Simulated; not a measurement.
# Timings for B13P13H30: PBE and PBE0

B13P13H30 has 56 atoms, and is taken here as neutral and with spin multiplicity 3, which need not be its ground state. A run at the PBE0-D4/def2-SVP level (566 basis functions) finished in 25 s, on one NVIDIA H100 GPU and 2 threads of an AMD EPYC 7R13 (Zen 3). Every run below took under a minute.

Neighbour distances: B–P 1.94 to 2.00 Å, P–H 1.42 to 1.43 Å, B–H 1.21 to 1.22 Å. Single points, computed with an electronic-structure code. Settings: def2-SVP (566 functions); unrestricted; no search from other starts; density fitting. Hardware for each run: one NVIDIA H100 GPU and 2 threads of an AMD EPYC 7R13 (Zen 3).
- PBE-D4 (started from an earlier run): 19 s; energy −4774.98357 hartree
- PBE0-D4: 25 s; energy −4775.48516 hartree

No ratio is drawn from the two times, since the runs differ in settings.

The PBE0-D4 run was launched with `dft run in.yaml --threads 2 --pin off --events-out ev --progress --plain --max-ram 22528MiB --backend cuda --devices 0, --max-vram 18GiB`.

Times are wall-clock times, each measured once on a shared host, where other jobs can slow it. Other jobs may have used the GPU too. The times of the program are those of a development build of December 2026. The results hold for the settings shown, and need not be converged.
